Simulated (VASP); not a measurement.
# The cost of calculations on YbSb

The system is a crystal of composition YbSb. A run at the r²SCAN level (2 atoms, 9×9×9 k mesh) finished in 15 min in VASP, with 1 MPI rank on an Intel Xeon Platinum 8259CL (Cascade Lake).

Cell: 2 atoms, space group Fm-3m, edges of 4.411 Å, angles of 60°, 30.35 Å³ per atom. Single points, computed with VASP 6.6.1. Settings: a 9×9×9 k mesh; no spin polarisation. Hardware for each run: 1 MPI rank on an Intel Xeon Platinum 8259CL (Cascade Lake).

| Method | Basis | Gap (eV) | Pressure (GPa) | Wall time | Notes |
| --- | --- | --- | --- | --- | --- |
| LDA | PAW (Sb, Yb), 600 eV | none | −5.4 | 88 s | also fields on a grid |
| PBE | PAW (Sb, Yb), 600 eV | none | 0.3 | 1.8 min | also fields on a grid |
| r²SCAN | PAW (Sb, Yb), 800 eV | none | −0.7 | 15 min | also field gradients |

No ratio to PBE is drawn for r²SCAN, since the runs differ in settings. The time of r²SCAN includes a first step with PBE, which took 2.7 min.

Starting cell: 2 atoms, space group Fm-3m, edges of 4.257 Å, angles of 60°, 27.28 Å³ per atom. Relaxation of cell and atoms, computed with VASP 6.6.1. Settings: plane waves to 800 eV with PAW (Sb, Yb); a 5×5×5 k mesh; no spin polarisation. r²SCAN took 22 min with 1 MPI rank on an AMD EPYC 9R14 (Zen 4). Result: relaxed volume 29.96 Å³/atom, no gap.

The time of r²SCAN includes a first relaxation with PBE, which took 8.4 min.

Each step of the r²SCAN (single point) run was launched with `mpirun -np 1 vasp_std > vasp.out`.

Times are wall-clock times, each measured once on a shared host, where other jobs can slow it. Results belong to these settings; their convergence is not shown here.
